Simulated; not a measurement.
# CH5ClFSi2 at 2 levels of theory: results, times and hardware

CH5ClFSi2 (SMILES C[SiH](F)[SiH+]Cl) has 10 atoms, and is taken here with a charge of +1 and with spin multiplicity 1. A run at the r²SCAN-D4/def2-SVP level (107 basis functions) needed 1.2 s, on 2 threads of an Intel Xeon 6975P-C (Granite Rapids). Every run below took under ten seconds.

Neighbour distances include: Si–Cl 1.95 Å, Si–Si 2.40 Å, Si–F 1.61 Å, Si–C 1.89 Å. Single points, computed with an electronic-structure code. Hardware for each run: 2 threads of an Intel Xeon 6975P-C (Granite Rapids).
- r²SCAN-D4 (def2-SVP, 107 functions; no search from other starts): 1.2 s; energy −1179.34899 hartree, HOMO–LUMO gap 3.23 eV
- HF (STO-3G, 42 functions): 0.18 s; energy −1164.01544 hartree

No ratio is drawn from the two times, since the runs differ in settings.

The r²SCAN-D4/def2-SVP run was launched with `dft run input.yaml --threads 2 --pin off --max-ram 4350MiB --events-out events.jsonl --progress --plain --runs-dir runs`.

Each time is the wall time of a single run on a host shared with other jobs, which makes it rough. The program was a development build of December 2026, and later builds may differ in speed. Unless noted, its times include a search for a lower state from other starts. The results hold for the settings shown, and need not be converged.
